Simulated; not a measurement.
# GeSiH3O at 6 levels of theory: results, times and hardware

GeSiH3O has 6 atoms, and is taken here as neutral and with spin multiplicity 2. A run at the CCSD(T)/def2-SVP level (79 basis functions) needed 14 s, on 1 thread of an Arm Neoverse V2.

Neighbour distances: Ge–O 1.79 Å, Si–O 1.67 Å, Si–H 1.49 to 1.50 Å. Single points, computed with an electronic-structure code. Settings: def2-SVP (79 functions); unrestricted. Each run used 1 thread of an Arm Neoverse V2.
- PBE: 6.3 s; energy −2442.56908 hartree
- HF: 3.9 s; energy −2440.52464 hartree
- B3LYP: 7.5 s; energy −2443.19053 hartree
- ωB97M-V: 32 s; energy −2442.95888 hartree
- MP2 (15 frozen orbitals): 4.5 s; energy −2440.99870 hartree, correlation energy −0.47406 hartree
- CCSD(T) (15 frozen orbitals): 14 s; energy −2441.03636 hartree, correlation energy −0.51172 hartree

No ratio to PBE is drawn for the higher levels, because of different settings or searches for a lower state. MP2 gives 93 % of the correlation energy of CCSD(T).

The CCSD(T) run was launched with `dft run molecule.yaml --threads 1 --pin off --max-ram 3480MiB --events-out events.jsonl --progress --plain --runs-dir runs`.

Each time is the wall time of a single run on a host shared with other jobs, which makes it rough. The times of the program are those of a development build of December 2026. Unless noted, its times include a search for a lower state from other starts. The results hold for the settings shown, and need not be converged.
